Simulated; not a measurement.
# The cost of calculations on AlHO

AlHO has 3 atoms, and is taken here with a charge of +1 and with spin multiplicity 2. A run at the CCSD(T)/def2-QZVPP level (157 basis functions) needed 24 s, on 4 threads of an Arm Neoverse V2. Every run below took under five minutes.

Neighbour distances: Al–O 1.59 Å, Al–H 1.57 Å. Single points, computed with an electronic-structure code.

| Method | Basis | Energy (hartree) | Correlation energy (hartree) | Wall time | Hardware | Notes |
| --- | --- | --- | --- | --- | --- | --- |
| PBE | cc-pVDZ (37 functions) | −317.63081 | – | 2.6 s | 1 thread, Arm Neoverse V2 | unrestricted |
| B97M-V | cc-pVDZ (37 functions) | −317.77464 | – | 7.5 s | 1 thread, Arm Neoverse V2 | unrestricted |
| r²SCAN | cc-pVDZ (37 functions) | −317.78761 | – | 4.6 s | 1 thread, Arm Neoverse V2 | unrestricted; also forces |
| HF | cc-pVDZ (37 functions) | −317.02808 | – | 0.51 s | 1 thread, Arm Neoverse V2 | unrestricted |
| B3LYP | cc-pVDZ (37 functions) | −317.87489 | – | 1.8 s | 1 thread, Arm Neoverse V2 | unrestricted |
| ωB97M-V | cc-pVDZ (37 functions) | −317.82034 | – | 9.0 s | 1 thread, Arm Neoverse V2 | unrestricted; also forces |
| ωB97X-V | cc-pVDZ (37 functions) | −317.78551 | – | 8.5 s | 1 thread, Arm Neoverse V2 | unrestricted |
| B2PLYP | cc-pVDZ (37 functions) | −317.67701 | – | 2.0 s | 1 thread, Arm Neoverse V2 | 6 frozen orbitals; unrestricted |
| MP2 | cc-pVDZ (37 functions) | −317.21740 | −0.18931 | 1.8 s | 1 thread, Arm Neoverse V2 | no frozen orbitals; unrestricted |
| RPA@PBE | cc-pVDZ (37 functions) | −317.33938 | −0.32931 | 3.6 s | 1 thread, Arm Neoverse V2 | 6 frozen orbitals; unrestricted |
| CCSD(T) | cc-pVDZ (37 functions) | −317.23501 | −0.20693 | 2.8 s | 1 thread, Arm Neoverse V2 | 6 frozen orbitals; unrestricted; also forces |
| CCSD(T) | def2-QZVPP (157 functions) | −317.37078 | −0.28085 | 24 s | 4 threads, Arm Neoverse V2 | 6 frozen orbitals; unrestricted |
| CCSDT | 6-31++G** (48 functions) | −317.22416 | −0.20566 | 11 s | 1 thread, Arm Neoverse V2 | 6 frozen orbitals; restricted open-shell |
| CCSDT(Q) | cc-pVDZ (37 functions) | −317.23601 | −0.20792 | 8.0 s | 1 thread, Arm Neoverse V2 | 6 frozen orbitals; unrestricted |
| CCSDTQ | 6-31G (24 functions) | −317.08815 | −0.13028 | 41 s | 1 thread, AMD EPYC 7R43 (Zen 3) | 6 frozen orbitals; unrestricted |
| full CI | 6-31G (24 functions) | −317.08813 | – | 99 s | 1 thread, AMD EPYC 7R43 (Zen 3) | 6 frozen orbitals; restricted open-shell |

No ratio to PBE/cc-pVDZ is drawn for the higher levels, because of different hardware or settings or searches for a lower state. CCSDT(Q)/cc-pVDZ lies 1.00 millihartree below CCSD(T)/cc-pVDZ.

The CCSD(T)/def2-QZVPP run was launched with `dft run in.yaml --threads 4 --pin off --events-out ev --progress --plain --max-ram 9574MiB`.

Each time is the wall time of a single run on a shared host, where other jobs can slow it. The times of the program are those of a development build of December 2026. Unless noted, its times include a search for a lower state from other starts. Results belong to these settings; their convergence is not shown here.
